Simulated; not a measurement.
# Timings for C2H5MgO: HF and r²SCAN

C2H5MgO has 9 atoms, and is taken here as neutral and with spin multiplicity 2. A run at the r²SCAN-D4/def2-SVP level (85 basis functions) needed 2.2 s, on 2 threads of an Arm Neoverse V2.

Neighbour distances include: Mg–O 1.82 Å, Mg–C 2.18 Å, C–O 1.32 Å, C–C 1.50 Å. Single points, run with an electronic-structure code. Settings: unrestricted. Each run used 2 threads of an Arm Neoverse V2.
- r²SCAN-D4 (def2-SVP, 85 functions; no search from other starts): 2.2 s; energy −354.17644 hartree
- HF (STO-3G, 29 functions): 0.12 s; energy −348.65427 hartree

No ratio is drawn from the two times, since the runs differ in settings.

The r²SCAN-D4/def2-SVP run was launched with `dft run input.yaml --threads 2 --pin off --max-ram 4350MiB --events-out events.jsonl --progress --plain --runs-dir runs`.

Each time is the wall time of a single run on a host shared with other jobs, which makes it rough. The program was a development build of December 2026, and later builds may differ in speed. Unless noted, its times include a search for a lower state from other starts. Results belong to these settings; their convergence is not shown here.
